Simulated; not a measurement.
# Si3H8 at 2 levels of theory: results, times and hardware

Si3H8 has 11 atoms, and is taken here as neutral and with spin multiplicity 1. A geometry optimisation at the PBE0-D4/def2-SVP level (94 basis functions) needed 44 s, on 2 threads of an Arm Neoverse V2. Every run below took under a minute.

Neighbour distances at the start: Si–Si 2.40 Å, Si–H 1.48 to 1.54 Å. No bond of normal length joins Si2H4 and SiH4, which come within 2.65 Å. Geometry optimisation, run with an electronic-structure code. Settings: def2-SVP (94 functions). r²SCANh took 37 s on 4 threads of an Arm Neoverse V1. Result: energy −872.90418 hartree, dipole 0.07 D.

Neighbour distances at the start: Si–Si 2.39 Å, Si–H 1.48 to 1.53 Å. No bond of normal length joins Si2H4 and SiH4, which come within 2.65 Å. Geometry optimisation, run with an electronic-structure code. Settings: def2-SVP (94 functions). PBE0-D4 took 44 s on 2 threads of an Arm Neoverse V2. Result: energy −872.62534 hartree, dipole 0.08 D.

The PBE0-D4 run was launched with `dft run input.yaml --threads 2 --pin off --max-ram 3072MiB --backend cpu --events-out ev --progress --plain --runs-dir out`.

Each time is the wall time of a single run on a shared host, where other jobs can slow it. The program was a development build of December 2026, and later builds may differ in speed. Unless noted, its times include a search for a lower state from other starts. Results belong to these settings; their convergence is not shown here.
